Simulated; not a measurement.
# C3H11Al: results and run times by method

C3H11Al has 15 atoms, and is taken here as neutral and with spin multiplicity 1. A run at the CCSD(T)/def2-TZVPP level (289 basis functions) took 44 s, on 8 threads of an Intel Xeon Platinum 8375C (Ice Lake).

Neighbour distances: Al–C 1.96 Å, Al–H 1.60 Å, C–H 1.09 to 1.10 Å. No bond of normal length joins C2H7Al and CH4, which come within 2.44 Å. The geometry need not be a minimum. Single points, computed with an electronic-structure code. Hardware for each run: 8 threads of an Intel Xeon Platinum 8375C (Ice Lake).

| Method | Basis | Energy (hartree) | Correlation energy (hartree) | HOMO–LUMO gap (eV) | Wall time | Notes |
| --- | --- | --- | --- | --- | --- | --- |
| LDA | def2-TZVPP (289 functions) | −361.16803 | – | – | 0.70 s |  |
| PBE-D4 | def2-TZVPP (289 functions) | −363.10469 | – | – | 1.0 s |  |
| B97M-V | def2-TZVPP (289 functions) | −363.37472 | – | – | 2.9 s |  |
| r²SCAN-D4 | def2-TZVPP (289 functions) | −363.31785 | – | – | 1.6 s |  |
| HF | STO-3G (35 functions) | −357.64795 | – | – | 0.10 s |  |
| B3LYP-D4 | def2-TZVPP (289 functions) | −363.47918 | – | – | 1.2 s |  |
| PBE0-D4 | def2-TZVPP (289 functions) | −363.15758 | – | 7.45 | 1.4 s |  |
| ωB97M-V | def2-TZVPP (289 functions) | −363.31277 | – | – | 3.2 s |  |
| PBE-QIDH | def2-TZVPP (289 functions) | −363.04888 | – | – | 2.4 s | 8 frozen orbitals |
| MP2 | def2-QZVPP (571 functions) | −362.68435 | −0.69181 | – | 10 s | 8 frozen orbitals |
| RPA@PBE | def2-TZVPP (289 functions) | −363.10417 | −1.16642 | – | 2.4 s | 8 frozen orbitals |
| CCSD(T) | def2-TZVPP (289 functions) | −362.71571 | −0.73674 | – | 44 s | 8 frozen orbitals |

On like hardware and at like settings, PBE-QIDH/def2-TZVPP took about 2.4 times as long as PBE-D4/def2-TZVPP, RPA@PBE/def2-TZVPP about 2.4 times and CCSD(T)/def2-TZVPP about 44 times. No ratio to PBE-D4/def2-TZVPP is drawn for MP2/def2-QZVPP, since the runs differ in settings.

The CCSD(T)/def2-TZVPP run was launched with `dft run in.yaml --threads 8 --pin off --events-out ev --progress --plain --max-ram 19148MiB`.

Each time is the wall time of a single run on a shared host, where other jobs can slow it. The times of the program are those of a development build of December 2026. Unless noted, its times include a search for a lower state from other starts. Results belong to these settings; their convergence is not shown here.
